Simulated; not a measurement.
# What PBE and r²SCAN cost for Li2Al

The system is a crystal of composition Li2Al. A relaxation of cell and atoms at the r²SCAN level (6 atoms, 10×10×8 k mesh) took 2.3 min, on 1 thread of an Arm Neoverse V1.

Starting cell: 6 atoms, space group Cmcm, edges of 5.349, 5.349 and 4.431 Å, angles of 90°, 90° and 129.3°, 16.36 Å³ per atom. Relaxations of cell and atoms, run with an electronic-structure code. Settings: a 10×10×8 k mesh; no spin polarisation.
- PBE (plane waves to 420 eV with PAW): 20 s on 1 thread of an Intel Xeon 6975P-C (Granite Rapids); relaxed volume 16.40 Å³/atom, no gap
- r²SCAN (plane waves to 500 eV with PAW): 2.3 min on 1 thread of an Arm Neoverse V1; relaxed volume 16.54 Å³/atom, no gap

No cost ratio is given, since the runs differ in hardware and settings.

The r²SCAN run was launched with `dft run input.yaml --threads 1 --pin off --max-ram 2560MiB --backend cpu --events-out ev --progress --plain --runs-dir out`.

Each time is the wall time of a single run on a shared host, where other jobs can slow it. The times of the program are those of a development build of December 2026. The results hold for the settings shown, and need not be converged.
